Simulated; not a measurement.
# Timings for B2H3Cl3: PBE, CCSD(T) and more

B2H3Cl3 has 8 atoms, and is taken here as neutral and with spin multiplicity 1. A run at the CCSD(T)/def2-TZVPP level (230 basis functions) took 5.6 min, on 4 threads of an Arm Neoverse N1, building on an earlier run. Every run below took under ten minutes.

Neighbour distances: B–Cl 1.77 Å, B–B 1.80 Å, B–H 1.20 to 1.36 Å. Single points, computed with an electronic-structure code. Settings: no search from other starts; started from an earlier run. Hardware for each run: 4 threads of an Arm Neoverse N1.

| Method | Basis | Energy (hartree) | Correlation energy (hartree) | HOMO–LUMO gap (eV) | Wall time | Notes |
| --- | --- | --- | --- | --- | --- | --- |
| PBE-D4 | def2-TZVP (191 functions) | −1431.62355 | – | 5.35 | 2.5 s |  |
| r²SCAN-D4 | def2-TZVP (191 functions) | −1432.14431 | – | 5.95 | 5.5 s |  |
| HF | def2-TZVP (191 functions) | −1429.75418 | – | 14.59 | 2.1 s |  |
| B3LYP-D4 | def2-TZVP (191 functions) | −1432.32788 | – | 7.23 | 3.6 s |  |
| LC-ωPBE | def2-TZVP (191 functions) | −1431.84839 | – | 12.57 | 3.2 s |  |
| ωB97M-V | def2-TZVP (191 functions) | −1432.16560 | – | 11.91 | 11 s |  |
| B2PLYP | def2-TZVP (191 functions) | −1431.81248 | – | – | 6.5 s | 17 frozen orbitals |
| MP2 | def2-TZVP (191 functions) | −1430.54283 | −0.78864 | – | 2.8 s | 17 frozen orbitals |
| RPA@PBE | def2-TZVP (191 functions) | −1431.01735 | −1.32077 | – | 5.5 s | 17 frozen orbitals |
| CCSD(T) | def2-TZVPP (230 functions) | −1430.66118 | −0.90618 | – | 5.6 min | 17 frozen orbitals |

No ratio to PBE-D4/def2-TZVP is drawn for the higher levels, because of different settings or a start from an earlier run.

The CCSD(T)/def2-TZVPP run was launched with `dft run in.yaml --threads 4 --pin off --events-out ev --progress --plain --max-ram 3916MiB`.

Times are wall-clock times, each measured once on a host shared with other jobs, which makes it rough. The program was a development build of December 2026, and later builds may differ in speed. The results hold for the settings shown, and need not be converged.
